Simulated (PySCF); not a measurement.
# The cost of calculations on C4H9O2P

C4H9O2P (SMILES COC=PCOC) has 16 atoms, and is taken here as neutral and with spin multiplicity 1. An NMR calculation at the B3LYP/pcSseg-1 level (171 basis functions) took 15 s in PySCF, on 1 thread of an Arm Neoverse V2. Every run below took under a minute.

Neighbour distances: C–P 1.68 to 1.89 Å, C–O 1.35 to 1.41 Å, C–H 1.09 to 1.10 Å. NMR calculations, run with PySCF 2.14.0 (with in-house routines). Settings: pcSseg-1 (171 functions); density fitting. Hardware for each run: 1 thread of an Arm Neoverse V2.

| Method | Mean C shielding (ppm) | Mean H shielding (ppm) | HOMO–LUMO gap (eV) | Wall time | Notes |
| --- | --- | --- | --- | --- | --- |
| B3LYP | 80.7 | 27.38 | 4.91 | 15 s |  |
| PBE0 | 87.1 | 27.28 | 5.31 | 16 s | also field gradients |

No ratio is drawn from the two times, since the runs differ in settings.

Times are wall-clock times, each measured once on a shared host, where other jobs can slow it. The results hold for the settings shown, and need not be converged.
